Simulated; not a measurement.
# The cost of calculations on C4H6F2O

C4H6F2O (SMILES FC1CCC(F)O1) has 13 atoms, and is taken here as neutral and with spin multiplicity 1. A run at the CCSD(T)/def2-TZVPP level (301 basis functions) finished in 19 min, on 4 threads of an Arm Neoverse V2.

Neighbour distances: C–F 1.37 to 1.38 Å, C–O 1.39 to 1.40 Å, C–C 1.51 to 1.53 Å, C–H 1.09 Å. Single points, run with an electronic-structure code. Each run used 4 threads of an Arm Neoverse V2.

| Method | Basis | Energy (hartree) | Correlation energy (hartree) | HOMO–LUMO gap (eV) | Dipole (D) | Wall time | Notes |
| --- | --- | --- | --- | --- | --- | --- | --- |
| BLYP-D4 | def2-TZVPP (301 functions) | −431.04499 | – | 7.54 | – | 2.5 s |  |
| revPBE-D4 | def2-TZVPP (301 functions) | −431.02331 | – | 7.63 | – | 2.6 s |  |
| B97M-V | def2-TZVPP (301 functions) | −431.04179 | – | 8.33 | – | 12 s |  |
| r²SCAN-D4 | def2-TZVPP (301 functions) | −430.92476 | – | 8.76 | 3.53 | 6.0 s | also forces |
| CAM-B3LYP-D4 | def2-TZVPP (301 functions) | −430.98937 | – | 12.41 | – | 4.2 s |  |
| HSE06-D4 | def2-TZVPP (301 functions) | −430.66607 | – | 9.38 | – | 4.0 s |  |
| PBE0-D4 | def2-TZVPP (301 functions) | −430.68700 | – | 10.16 | – | 3.7 s |  |
| PBE-QIDH | def2-TZVPP (301 functions) | −430.62259 | – | – | – | 8.0 s | 7 frozen orbitals |
| MP2 | def2-QZVPP (579 functions) | −430.41038 | −1.50132 | – | – | 38 s | 7 frozen orbitals |
| RPA@PBE | def2-TZVPP (301 functions) | −430.97933 | −2.16971 | – | – | 8.5 s | 7 frozen orbitals |
| CCSD(T) | def2-TZVPP (301 functions) | −430.36664 | −1.47629 | – | – | 19 min | 7 frozen orbitals |

With matching settings and hardware, PBE-QIDH/def2-TZVPP took about 3.2 times as long as BLYP-D4/def2-TZVPP, RPA@PBE/def2-TZVPP about 3.4 times and CCSD(T)/def2-TZVPP about 450 times. No ratio to BLYP-D4/def2-TZVPP is drawn for r²SCAN-D4/def2-TZVPP or MP2/def2-QZVPP, since the runs differ in settings.

The CCSD(T)/def2-TZVPP run was launched with `dft run in.yaml --threads 4 --pin off --events-out ev --progress --plain --max-ram 11315MiB`.

Times are wall-clock times, each measured once on a shared host, where other jobs can slow it. The program was a development build of December 2026, and later builds may differ in speed. Unless noted, its times include a search for a lower state from other starts. The results hold for the settings shown, and need not be converged.
